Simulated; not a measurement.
# How long does CCSDT(Q) take for Mo2?

Mo2 has 2 atoms, and is taken here as neutral and with spin multiplicity 7, which need not be its ground state. A run at the CCSDT(Q)/def2-SVP level (62 basis functions) finished in 18 s, on one NVIDIA H100 GPU and 2 threads of an AMD EPYC 7R13 (Zen 3). Every run below took under a minute.

Neighbour distances: Mo–Mo 2.16 Å. Single points, run with an electronic-structure code. Settings: def2-SVP (62 functions); core potential.

| Method | Energy (hartree) | Correlation energy (hartree) | Wall time | Hardware | Notes |
| --- | --- | --- | --- | --- | --- |
| PBE | −136.25645 | – | 13 s | 1 thread, AMD EPYC 7R13 (Zen 3) | unrestricted |
| r²SCAN | −136.26459 | – | 23 s | 1 thread, AMD EPYC 7R13 (Zen 3) | unrestricted |
| HF | −134.88066 | – | 13 s | 1 thread, AMD EPYC 7R13 (Zen 3) | unrestricted |
| B3LYP | −136.22910 | – | 3.4 s | 1 thread, AMD EPYC 7R13 (Zen 3) | unrestricted |
| PBE0 | −136.16254 | – | 3.9 s | 1 thread, AMD EPYC 7R13 (Zen 3) | unrestricted |
| ωB97M-V | −135.96001 | – | 20 s | 1 thread, AMD EPYC 7R13 (Zen 3) | unrestricted |
| B2PLYP | −135.82318 | – | 25 s | 1 thread, AMD EPYC 7R13 (Zen 3) | 8 frozen orbitals; unrestricted |
| RPA@PBE | −135.30773 | −0.49175 | 16 s | 1 thread, AMD EPYC 7R13 (Zen 3) | 8 frozen orbitals; unrestricted |
| CCSDT(Q) | −135.21725 | −0.38611 | 18 s | 1 × NVIDIA H100 + 2 threads, AMD EPYC 7R13 (Zen 3) | 8 frozen orbitals; restricted open-shell |

No ratio to PBE is drawn for the higher levels, because of different hardware or settings or searches for a lower state. ⟨S²⟩ of the unrestricted determinant reaches 13.61, against 12.00 for a pure spin state. The T1 diagnostic reaches 0.059, so coupled cluster is less dependable here than usual.

The CCSDT(Q) run was launched with `dft run in.yaml --threads 2 --pin off --events-out ev --progress --plain --max-ram 24576MiB --backend cuda --devices 0, --max-vram 18GiB`.

Each time is the wall time of a single run on a host shared with other jobs, which makes it rough. Other jobs may have used the GPU too. The times of the program are those of a development build of December 2026. Unless noted, its times include a search for a lower state from other starts. The results hold for the settings shown, and need not be converged.
